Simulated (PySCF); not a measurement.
# C4H11BO2Si at 2 levels of theory: results, times and hardware

C4H11BO2Si (SMILES OB(O)C1CCC[SiH2]1) has 19 atoms, and is taken here as neutral and with spin multiplicity 1. A run at the PBE0/def2-SVP level (171 basis functions) needed 12 s in PySCF, on 1 thread of an Arm Neoverse V1. Every run below took under a minute.

Neighbour distances include: Si–C 1.91 Å, B–O 1.35 to 1.36 Å, C–C 1.53 to 1.54 Å, B–C 1.59 Å. NMR calculation, run with PySCF 2.14.0 (with in-house routines). Settings: pcSseg-1 (198 functions); density fitting; continuum solvent, cyclohexane. mPW1PW91 took 30 s on 1 thread of an Arm Neoverse V1. Result: mean C shielding 164.7 ppm, mean H shielding 29.36 ppm, HOMO–LUMO gap 8.79 eV.

The geometry is the same as above. Single point, computed with PySCF 2.14.0 (with in-house routines). Settings: def2-SVP (171 functions); density fitting; continuum solvent, cyclohexane. PBE0 took 12 s on 1 thread of an Arm Neoverse V1. Result: energy −623.12703 hartree, HOMO–LUMO gap 8.91 eV, dipole 1.83 D.

Each time is the wall time of a single run on a shared host, where other jobs can slow it. The results hold for the settings shown, and need not be converged.
